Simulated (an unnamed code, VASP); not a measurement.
# The cost of calculations on CaS

The system is a crystal of composition CaS. A run at the G₀W₀@PBE level (2 atoms, 6×6×6 k mesh) took 11 s in the unnamed code, on one NVIDIA H100 GPU and 2 threads of an AMD EPYC 7R13 (Zen 3).

Cell: 2 atoms, space group Pm-3m, edges of 3.477 Å, angles of 90°, 21.02 Å³ per atom. Single points, run with the unnamed code. Settings: no spin polarisation.

| Method | Basis | k mesh | Gap (eV) | Pressure (GPa) | Correlation energy (eV/atom) | Wall time | Hardware | Notes |
| --- | --- | --- | --- | --- | --- | --- | --- | --- |
| PBE | PAW, 420 eV | 6×6×6 | 1.33 | 0.6 | – | 0.80 s | 4 threads, Arm Neoverse N1 | also forces, stress and fields on a grid |
| r²SCAN | PAW, 500 eV | 6×6×6 | 1.78 | 0.0 | – | 1.2 s | 2 threads, Arm Neoverse V1 | also forces and stress |
| HSE06 | PAW, 420 eV | 6×6×6 | 2.26 | 0.0 | – | 37 s | 2 threads, AMD EPYC 7R43 (Zen 3) | also forces, stress and bands on a path |
| PBE0 | PAW, 420 eV | 6×6×6 | 2.96 | 0.0 | – | 28 s | 2 threads, AMD EPYC 7R43 (Zen 3) | also forces, stress and bands on a path |
| RPA@PBE | norm-conserving potentials, 925 eV | 4×4×4 | – | – | −13.289 | 39 s | 1 × NVIDIA H100 + 2 threads, AMD EPYC 7R13 (Zen 3) | response to 224 eV, extrapolated; also fields on a grid |
| G₀W₀@HSE06 | PAW, 420 eV | 6×6×6 | 3.13 | – | – | 18 s | 1 × NVIDIA H100 + 2 threads, AMD EPYC 7R13 (Zen 3) | 230 empty bands; screening to 180 eV; contour deformation |
| G₀W₀@PBE | PAW, 420 eV | 6×6×6 | 2.84 | – | – | 11 s | 1 × NVIDIA H100 + 2 threads, AMD EPYC 7R13 (Zen 3) | 447 empty bands; screening to 260 eV; contour deformation |
| G₀W₀@PBE0 | PAW, 420 eV | 6×6×6 | 3.34 | – | – | 16 s | 1 × NVIDIA H100 + 2 threads, AMD EPYC 7R13 (Zen 3) | 230 empty bands; screening to 180 eV; contour deformation |

No ratio to PBE is drawn for the higher levels, since the runs differ in hardware and settings. The gap is 0.93 eV wider with HSE06 than with PBE. The 3.13 eV of G₀W₀@HSE06 is a quasiparticle gap; its starting point has 2.26 eV.

The cell is the same as above. Single points, run with VASP 6.6.1. Settings: no spin polarisation.

| Method | Basis | k mesh | Gap (eV) | Pressure (GPa) | Notes |
| --- | --- | --- | --- | --- | --- |
| PBE | PAW (Ca_sv, S), 500 eV | 4×4×4 | 1.31 | 1.1 |  |
| r²SCAN | PAW (Ca_sv, S), 550 eV | 6×6×6 | 1.79 | 0.2 |  |
| HSE06 | PAW (Ca_sv, S), 520 eV | 4×4×4 | 2.24 | 0.4 | also fields on a grid |

The starting cell is the same as above. Relaxation of cell and atoms, run with the unnamed code. Further output: fields on a grid. Settings: plane waves to 420 eV with PAW; a 4×4×4 k mesh; no spin polarisation. HSE06 took 19 s on 2 threads of an AMD EPYC 7R43 (Zen 3). Result: relaxed volume 21.11 Å³/atom, gap 2.25 eV.

Starting cell: 2 atoms, space group Pm-3m, edges of 3.489 Å, angles of 90°, 21.24 Å³ per atom. Relaxations of cell and atoms, computed with the unnamed code. Settings: a 6×6×6 k mesh; no spin polarisation. Each run used 2 threads of an AMD EPYC 7R43 (Zen 3).

| Method | Basis | Relaxed volume (Å³/atom) | Gap (eV) | Wall time | Notes |
| --- | --- | --- | --- | --- | --- |
| LDA | PAW, 420 eV | 19.57 | 1.01 | 2.1 s | also fields on a grid |
| r²SCAN | PAW, 500 eV | 21.02 | 1.78 | 4.8 s |  |

No cost ratio is given, since the runs differ in settings.

The r²SCAN (unnamed code, relaxation) run was launched with `dft run input.yaml --threads 2 --pin off --max-ram 2211MiB --backend cpu --events-out ev --progress --plain --runs-dir out`.

Each time is the wall time of a single run on a shared host, where other jobs can slow it. Other jobs may have used the GPU too. The unnamed code was a development build of December 2026, and later builds may differ in speed. Gaps are read on the k mesh, which can miss the band edges. Results belong to these settings; their convergence is not shown here.
